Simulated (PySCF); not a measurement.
CuBF3: results and run times by method

CuBF3 has 5 atoms, and is taken here with a charge of +1 and with spin multiplicity 1. A run at the ωB97X-D3(BJ)/def2-TZVP level (169 basis functions) finished in 9.5 s in PySCF, on 1 thread of an Arm Neoverse V1.

Neighbour distances: Cu–F 2.03 Å, B–F 1.28 to 1.38 Å. Single points, computed with PySCF 2.14.0 (with in-house routines). Settings: density fitting. Each one ran with 1 thread of an Arm Neoverse V1.

Method        Basis                      Energy (hartree)  HOMO–LUMO gap (eV)  Wall time  Notes
LDA           6-31G* (90 functions)      −1959.47265       0.26                8.4 s
ωB97X-D3(BJ)  def2-TZVP (169 functions)  −1964.92921       10.65               9.5 s      also fields on a grid

No ratio is drawn from the two times, since the runs differ in settings.

Each time is the wall time of a single run on a host shared with other jobs, which makes it rough. Results belong to these settings; their convergence is not shown here.
